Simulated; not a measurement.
# How long does CCSD(T) take for BHOIF?

BHOIF has 5 atoms, and is taken here as neutral and with spin multiplicity 1. A run at the CCSD(T)/def2-TZVPP level (157 basis functions) needed 66 s, on 2 threads of an Arm Neoverse V1. Every run below took under five minutes.

Neighbour distances: O–I 1.97 Å, B–F 1.32 Å, B–O 1.35 Å, B–H 1.19 Å. Single points, computed with an electronic-structure code. Settings: def2-TZVPP (157 functions); core potential. Each run used 2 threads of an Arm Neoverse V1.
- PBE-D4: 1.7 s; energy −498.16205 hartree
- r²SCAN-D4: 3.7 s; energy −498.40480 hartree
- B3LYP-D4: 2.4 s; energy −498.49076 hartree
- PBE0-D4: 2.3 s; energy −498.18594 hartree, HOMO–LUMO gap 4.83 eV
- ωB97M-V: 8.0 s; energy −498.31289 hartree
- CCSD(T) (7 frozen orbitals): 66 s; energy −497.47123 hartree, correlation energy −1.08435 hartree

At the same numerical settings on the same kind of machine, r²SCAN-D4 took about 2.2 times as long as PBE-D4, ωB97M-V about 4.8 times and CCSD(T) about 40 times.

The CCSD(T) run was launched with `dft run in.yaml --threads 2 --pin off --events-out ev --progress --plain --max-ram 4352MiB`.

Each time is the wall time of a single run on a host shared with other jobs, which makes it rough. The program was a development build of December 2026, and later builds may differ in speed. Unless noted, its times include a search for a lower state from other starts. Results belong to these settings; their convergence is not shown here.
